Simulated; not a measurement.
# ZrH3O3Br at 11 levels of theory: results, times and hardware

ZrH3O3Br (SMILES [OH][Zr]([OH])([OH])[Br]) has 8 atoms, and is taken here as neutral and with spin multiplicity 1. A run at the CCSD(T)/def2-TZVPP level (239 basis functions) finished in 7.8 min, on 4 threads of an Arm Neoverse V1. Every run below took under ten minutes.

Neighbour distances: Zr–Br 2.54 Å, Zr–O 1.91 Å, O–H 0.95 Å. Single points, computed with an electronic-structure code. Settings: core potential. Hardware for each run: 4 threads of an Arm Neoverse V1.

| Method | Basis | Energy (hartree) | Correlation energy (hartree) | HOMO–LUMO gap (eV) | Dipole (D) | Wall time | Notes |
| --- | --- | --- | --- | --- | --- | --- | --- |
| LDA | def2-TZVPP (239 functions) | −2843.80576 | – | 5.44 | – | 1.6 s |  |
| revPBE-D4 | def2-TZVPP (239 functions) | −2848.84118 | – | 5.51 | – | 2.7 s |  |
| B97M-V | def2-TZVPP (239 functions) | −2848.56328 | – | 6.13 | – | 12 s |  |
| r²SCAN-D4 | def2-TZVPP (239 functions) | −2848.99142 | – | 6.03 | 3.99 | 7.0 s | also forces |
| CAM-B3LYP-D4 | def2-TZVPP (239 functions) | −2849.11290 | – | 9.53 | – | 5.0 s |  |
| HSE06-D4 | def2-TZVPP (239 functions) | −2848.53127 | – | 6.89 | – | 4.9 s |  |
| PBE0-D4 | def2-TZVPP (239 functions) | −2848.53829 | – | 7.66 | – | 4.6 s |  |
| PBE-QIDH | def2-TZVPP (239 functions) | −2848.14006 | – | – | – | 8.5 s | 12 frozen orbitals |
| MP2 | def2-QZVPP (431 functions) | −2847.53284 | −1.77869 | – | – | 24 s | 12 frozen orbitals |
| RPA@PBE | def2-TZVPP (239 functions) | −2847.61416 | −2.00892 | – | – | 8.0 s | 12 frozen orbitals |
| CCSD(T) | def2-TZVPP (239 functions) | −2847.09198 | −1.40226 | – | – | 7.8 min | 12 frozen orbitals |

On like hardware and at like settings, PBE-QIDH/def2-TZVPP took about 5.3 times as long as LDA/def2-TZVPP, RPA@PBE/def2-TZVPP about 5.0 times and CCSD(T)/def2-TZVPP about 290 times. No ratio to LDA/def2-TZVPP is drawn for r²SCAN-D4/def2-TZVPP or MP2/def2-QZVPP, since the runs differ in settings.

The CCSD(T)/def2-TZVPP run was launched with `dft run in.yaml --threads 4 --pin off --events-out ev --progress --plain --max-ram 10444MiB`.

Each time is the wall time of a single run on a shared host, where other jobs can slow it. The times of the program are those of a development build of December 2026. Unless noted, its times include a search for a lower state from other starts. The results hold for the settings shown, and need not be converged.
